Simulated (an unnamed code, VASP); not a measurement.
Na2AuAs: results and run times by method

The system is a crystal of composition Na2AuAs. A run at the HSE06 level (8 atoms, 2×2×2 k mesh) finished in 9.2 min in VASP, with 1 MPI rank on an Intel Xeon Platinum 8488C (Sapphire Rapids).

Starting cell: 8 atoms, space group Cmcm, edges of 5.740, 5.740 and 5.467 Å, angles of 90°, 90° and 77.7°, 22.00 Å³ per atom. Relaxation of cell and atoms, run with the unnamed code. Further output: fields on a grid. Settings: plane waves to 420 eV with PAW; a 3×3×4 k mesh; no spin polarisation; PBE. Result: relaxed volume 23.32 Å³/atom, gap 0.57 eV.

The cell is the same as at the start above. Single point with forces, stress and fields on a grid, run with VASP 6.6.1. Settings: plane waves to 400 eV with PAW (As, Au, Na_pv); a 2×2×2 k mesh; no spin polarisation. HSE06 took 9.2 min with 1 MPI rank on an Intel Xeon Platinum 8488C (Sapphire Rapids). Result: gap 0.56 eV, pressure 8.9 GPa, largest force 3.909 eV/Å.

The forces show that the atoms are well away from equilibrium. The time of HSE06 includes a first step with PBE, which took 21 s.

Each step of the HSE06 run was launched with:
    mpirun -np 1 vasp_std > vasp.out

Times are wall-clock times, each measured once on a shared host, where other jobs can slow it. The unnamed code was a development build of December 2026. Gaps are read on the k mesh, which can miss the band edges. Results belong to these settings; their convergence is not shown here.
